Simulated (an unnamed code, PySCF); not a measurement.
# Timings for C4H13NSi: BLYP, CCSD(T) and more

C4H13NSi (SMILES CC(C)(C)N[SiH3]) has 19 atoms, and is taken here as neutral and with spin multiplicity 1. A run at the CCSD(T)/def2-SVP level (153 basis functions) needed 37 s in the unnamed code, on 4 threads of an Arm Neoverse V2.

Neighbour distances include: Si–N 1.72 Å, C–N 1.46 Å, C–C 1.52 to 1.53 Å, Si–H 1.49 to 1.50 Å. Single points, computed with the unnamed code. Hardware for each run: 4 threads of an Arm Neoverse V2.

| Method | Basis | Energy (hartree) | Correlation energy (hartree) | HOMO–LUMO gap (eV) | Dipole (D) | Wall time | Notes |
| --- | --- | --- | --- | --- | --- | --- | --- |
| BLYP-D4 | def2-TZVPP (379 functions) | −504.50668 | – | 5.04 | – | 5.5 s |  |
| revPBE-D4 | def2-TZVPP (379 functions) | −504.51850 | – | 5.14 | – | 5.5 s |  |
| B97M-V | def2-TZVPP (379 functions) | −504.53048 | – | 5.62 | – | 23 s |  |
| r²SCAN-D4 | def2-TZVPP (379 functions) | −504.44954 | – | 5.83 | 1.40 | 12 s | also forces |
| CAM-B3LYP-D4 | def2-TZVPP (379 functions) | −504.50690 | – | 9.49 | – | 9.5 s |  |
| HSE06-D4 | def2-TZVPP (379 functions) | −504.21021 | – | 6.46 | – | 8.5 s |  |
| PBE0-D4 | def2-TZVPP (379 functions) | −504.23153 | – | 7.23 | – | 8.0 s |  |
| B2PLYP | def2-TZVPP (379 functions) | −504.28239 | – | – | – | 17 s | 10 frozen orbitals |
| MP2 | def2-TZVPP (379 functions) | −503.58989 | −1.05456 | – | – | 12 s | 10 frozen orbitals |
| RPA@PBE | def2-TZVPP (379 functions) | −504.26975 | −1.80060 | – | – | 17 s | 10 frozen orbitals |
| CCSD(T) | def2-SVP (153 functions) | −503.16539 | −0.96988 | – | – | 37 s | 10 frozen orbitals |

At the same numerical settings on the same kind of machine, B2PLYP/def2-TZVPP took about 3.0 times as long as BLYP-D4/def2-TZVPP, MP2/def2-TZVPP about 2.2 times and RPA@PBE/def2-TZVPP about 3.1 times. No ratio to BLYP-D4/def2-TZVPP is drawn for r²SCAN-D4/def2-TZVPP or CCSD(T)/def2-SVP, since the runs differ in settings.

Another geometry was used too. Neighbour distances include: Si–N 1.72 Å, C–N 1.45 Å, C–C 1.53 to 1.54 Å, Si–H 1.46 to 1.47 Å. NMR calculations with field gradients, computed with PySCF 2.14.0 (with in-house routines). Settings: density fitting. Each one ran with 1 thread of an Arm Neoverse N1.

| Method | Basis | Mean C shielding (ppm) | Mean H shielding (ppm) | HOMO–LUMO gap (eV) | Notes |
| --- | --- | --- | --- | --- | --- |
| KT3 | STO-3G (47 functions) | 199.6 | 32.24 | 8.41 |  |
| PBE0 | pcSseg-1 (174 functions) | 149.2 | 29.79 | 7.36 | also fields on a grid |

The CCSD(T)/def2-SVP run was launched with `dft run in.yaml --threads 4 --pin off --events-out ev --progress --plain --max-ram 11315MiB`.

Times are wall-clock times, each measured once on a shared host, where other jobs can slow it. The times of the unnamed code are those of a development build of December 2026. Unless noted, its times include a search for a lower state from other starts. Results belong to these settings; their convergence is not shown here.
